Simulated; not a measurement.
# How long does CAM-B3LYP take for CHBOS?

CHBOS has 5 atoms, and is taken here with a charge of −1 and with spin multiplicity 2. A run at the CAM-B3LYP/def2-SVP level (65 basis functions) needed 3.1 s, on 2 threads of an Arm Neoverse V1. Every run below took under a minute.

Neighbour distances include: C–S 1.58 Å, C–O 1.43 Å, B–O 1.36 Å, B–C 1.48 Å. Single points, run with an electronic-structure code. Settings: restricted open-shell. Each run used 2 threads of an Arm Neoverse V1.

| Method | Basis | Energy (hartree) | Wall time | Notes |
| --- | --- | --- | --- | --- |
| RPBE | aug-cc-pVDZ (105 functions) | −536.95384 | 14 s | also forces |
| CAM-B3LYP | def2-SVP (65 functions) | −536.65134 | 3.1 s |  |

No cost ratio is given, since the runs differ in settings.

The CAM-B3LYP/def2-SVP run was launched with `dft run in.yaml --threads 2 --pin off --events-out ev --progress --plain --max-ram 4352MiB`.

Times are wall-clock times, each measured once on a host shared with other jobs, which makes it rough. The times of the program are those of a development build of December 2026. Unless noted, its times include a search for a lower state from other starts. The results hold for the settings shown, and need not be converged.
